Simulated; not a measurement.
GeSi2H5F: results and run times by method

GeSi2H5F (SMILES F[SiH]=[GeH][SiH3]) has 9 atoms, and is taken here as neutral and with spin multiplicity 1. A run at the CCSD(T)/def2-SVP level (107 basis functions) took 11 s, on 2 threads of an Intel Xeon Platinum 8259CL (Cascade Lake). Every run below took under a minute.

Neighbour distances: Ge–Si 2.24 to 2.39 Å, Si–F 1.63 Å, Ge–H 1.54 Å, Si–H 1.49 Å. Single points, computed with an electronic-structure code. Each one ran with 2 threads of an Intel Xeon Platinum 8259CL (Cascade Lake).

Method   Basis                       Energy (hartree)  Correlation energy (hartree)  HOMO–LUMO gap (eV)  Dipole (D)  Wall time  Notes
PBE0     def2-TZVPD (225 functions)  −2758.31123       –                             3.85                0.88        11 s       also forces
MP2      def2-TZVPP (233 functions)  −2756.40136       −0.75073                      –                   –           8.7 s      20 frozen orbitals
CCSD(T)  def2-SVP (107 functions)    −2755.71869       −0.67252                      –                   –           11 s       20 frozen orbitals

No ratio to PBE0/def2-TZVPD is drawn for MP2/def2-TZVPP or CCSD(T)/def2-SVP, since the runs differ in settings.

Another geometry was used too. Neighbour distances: Ge–Si 2.30 to 2.39 Å, Si–F 1.62 Å, Ge–H 1.59 Å, Si–H 1.47 Å. Single point, run with an electronic-structure code. Settings: def2-SVP (107 functions); no search from other starts. r²SCAN-D4 took 1.9 s on 2 threads of an Intel Xeon Platinum 8259CL (Cascade Lake). Result: energy −2758.20850 hartree, HOMO–LUMO gap 2.69 eV.

The CCSD(T)/def2-SVP run was launched with:
    dft run input.yaml --threads 2 --pin off --max-ram 4350MiB --events-out events.jsonl --progress --plain --runs-dir runs

Each time is the wall time of a single run on a shared host, where other jobs can slow it. The program was a development build of December 2026, and later builds may differ in speed. Unless noted, its times include a search for a lower state from other starts. Results belong to these settings; their convergence is not shown here.
